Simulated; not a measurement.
# How long does r²SCAN take for C4H7BN2?

C4H7BN2 (SMILES Bc1c[nH]c(C)n1) has 14 atoms, and is taken here as neutral and with spin multiplicity 1. A run at the r²SCAN-D4/def2-SVP level (133 basis functions) needed 1.8 s, on 2 threads of an Intel Xeon 6975P-C (Granite Rapids). Every run below took under ten seconds.

Neighbour distances include: C–N 1.29 to 1.38 Å, C–C 1.38 to 1.48 Å, B–C 1.53 Å, N–H 1.01 Å. Single points, run with an electronic-structure code. Each run used 2 threads of an Intel Xeon 6975P-C (Granite Rapids).
- r²SCAN-D4 (def2-SVP, 133 functions; no search from other starts): 1.8 s; energy −290.59616 hartree, HOMO–LUMO gap 4.13 eV
- HF (STO-3G, 42 functions): 0.22 s; energy −285.53223 hartree

No ratio is drawn from the two times, since the runs differ in settings.

The r²SCAN-D4/def2-SVP run was launched with `dft run input.yaml --threads 2 --pin off --max-ram 5220MiB --events-out events.jsonl --progress --plain --runs-dir runs`.

Times are wall-clock times, each measured once on a shared host, where other jobs can slow it. The times of the program are those of a development build of December 2026. Unless noted, its times include a search for a lower state from other starts. Results belong to these settings; their convergence is not shown here.
